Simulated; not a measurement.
How long does CCSD(T) take for AlSi2H2Te?

AlSi2H2Te (SMILES [SiH]1[AlH-]2[Te+]=[Si]12) has 6 atoms, and is taken here as neutral and with spin multiplicity 2. A run at the CCSD(T)/def2-SVP level (90 basis functions) needed 23 s, on 2 threads of an Arm Neoverse V2. Every run below took under a minute.

Neighbour distances include: Si–Te 2.53 Å, Al–Te 2.59 Å, Si–Si 2.29 Å, Al–Si 2.45 to 2.68 Å. Single points, computed with an electronic-structure code. Settings: unrestricted; core potential. Each run used 2 threads of an Arm Neoverse V2.

Method   Basis                       Energy (hartree)  Correlation energy (hartree)  Wall time  Notes
MP2      def2-TZVPP (204 functions)  −1088.69515       −0.73947                      40 s       19 frozen orbitals
CCSD(T)  def2-SVP (90 functions)     −1088.06659       −0.40922                      23 s       19 frozen orbitals

No ratio is drawn from the two times, since the runs differ in settings. ⟨S²⟩ of the unrestricted determinant reaches 1.10, against 0.75 for a pure spin state.

Another geometry was used too. Neighbour distances include: Si–Te 2.59 Å, Al–Te 2.56 Å, Si–Si 2.39 Å, Al–Si 2.40 to 2.53 Å. Single point, run with an electronic-structure code. Settings: def2-SVP (90 functions); unrestricted; no search from other starts; core potential. r²SCAN-D4 took 5.7 s on 2 threads of an Arm Neoverse V2. Result: energy −1090.39515 hartree.

The CCSD(T)/def2-SVP run was launched with:
    dft run input.yaml --threads 2 --pin off --max-ram 4350MiB --events-out events.jsonl --progress --plain --runs-dir runs

Times are wall-clock times, each measured once on a host shared with other jobs, which makes it rough. The program was a development build of December 2026, and later builds may differ in speed. Unless noted, its times include a search for a lower state from other starts. The results hold for the settings shown, and need not be converged.
